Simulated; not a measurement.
CeRuSi2: results and run times by method

The system is a crystal of composition CeRuSi2. A run at the r²SCAN level (8 atoms, 6×7×4 k mesh) needed 13 min, on 4 threads of an Arm Neoverse V1.

Cell: 8 atoms, space group P2_1/m, edges of 4.468, 4.107 and 8.272 Å, angles of 90°, 102.9° and 90°, 18.49 Å³ per atom. Single points with forces and stress, computed with an electronic-structure code. Settings: a 6×7×4 k mesh. Hardware for each run: 4 threads of an Arm Neoverse V1.

Method  Basis        Gap (eV)  Pressure (GPa)  Largest force (eV/Å)  Net moment (μB)  Wall time  Notes
PBE     PAW, 420 eV  none      −0.7            0.204                 –                11 s       no spin polarisation; also fields on a grid
r²SCAN  PAW, 500 eV  none      −0.1            –                     1.68             13 min     spin-polarised; also bands on a path and band characters

No ratio is drawn from the two times, since the runs differ in settings.

The r²SCAN run was launched with:
    dft run input.yaml --threads 4 --pin off --max-ram 11264MiB --backend cpu --events-out ev --progress --plain --runs-dir out

Times are wall-clock times, each measured once on a shared host, where other jobs can slow it. The program was a development build of December 2026, and later builds may differ in speed. With spin, its times can include a search for a lower state. Some runs may not have reached the lowest state. Results belong to these settings; their convergence is not shown here.
